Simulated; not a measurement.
# How long does r²SCAN take for Sc2CCl2?

The system is a crystal of composition Sc2CCl2. A relaxation of cell and atoms at the r²SCAN+rVV10 level (10 atoms, 4×4×8 k mesh) needed 2.6 min, on 4 threads of an Arm Neoverse V1. Every run below took under five minutes.

Starting cell: 10 atoms, space group Cmcm, edges of 9.833, 9.833 and 3.067 Å, angles of 90°, 90° and 137.5°, 20.03 Å³ per atom. Relaxation of cell and atoms, computed with an electronic-structure code. Settings: plane waves to 500 eV with PAW; a 4×4×8 k mesh; no spin polarisation. r²SCAN+rVV10 took 2.6 min on 4 threads of an Arm Neoverse V1. Result: relaxed volume 20.10 Å³/atom, no gap.

Starting cell: 10 atoms, space group Cmcm, edges of 7.163, 7.163 and 5.256 Å, angles of 90°, 90° and 129.9°, 20.69 Å³ per atom. Relaxation of cell and atoms, run with an electronic-structure code. Settings: plane waves to 420 eV with PAW; a 4×4×4 k mesh; no spin polarisation. PBEsol took 2.5 min on 4 threads of an Arm Neoverse V1. Result: relaxed volume 20.03 Å³/atom, no gap.

The r²SCAN+rVV10 run was launched with `dft run input.yaml --threads 4 --pin off --max-ram 4608MiB --backend cpu --events-out ev --progress --plain --runs-dir out`.

Each time is the wall time of a single run on a shared host, where other jobs can slow it. The program was a development build of December 2026, and later builds may differ in speed. The results hold for the settings shown, and need not be converged.
